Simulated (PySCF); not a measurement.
# How long does PBE0 take for C8H6BF2N3?

C8H6BF2N3 (SMILES F[B-]1(F)n2cccc2N=C2C=CC=[N+]21) has 20 atoms, and is taken here as neutral and with spin multiplicity 1. An NMR calculation at the PBE0/pcSseg-1 level (268 basis functions) took 2.8 min in PySCF, on 2 threads of an AMD EPYC. Every run below took under five minutes.

Neighbour distances include: B–F 1.37 Å, C–N 1.32 to 1.39 Å, B–N 1.57 Å, C–C 1.38 to 1.43 Å. NMR calculations, computed with PySCF 2.14.0 (with in-house routines). Settings: pcSseg-1 (268 functions); density fitting. Each one ran with 2 threads of an AMD EPYC.

| Method | Mean C shielding (ppm) | Mean H shielding (ppm) | HOMO–LUMO gap (eV) | Wall time | Notes |
| --- | --- | --- | --- | --- | --- |
| B97-2 | 43.6 | 24.15 | 2.84 | 1.9 min |  |
| PBE0 | 41.3 | 23.96 | 3.05 | 2.8 min | also field gradients and a triplet excitation |

No cost ratio is given, since the runs differ in settings.

Times are wall-clock times, each measured once on a host shared with other jobs, which makes it rough. Results belong to these settings; their convergence is not shown here.
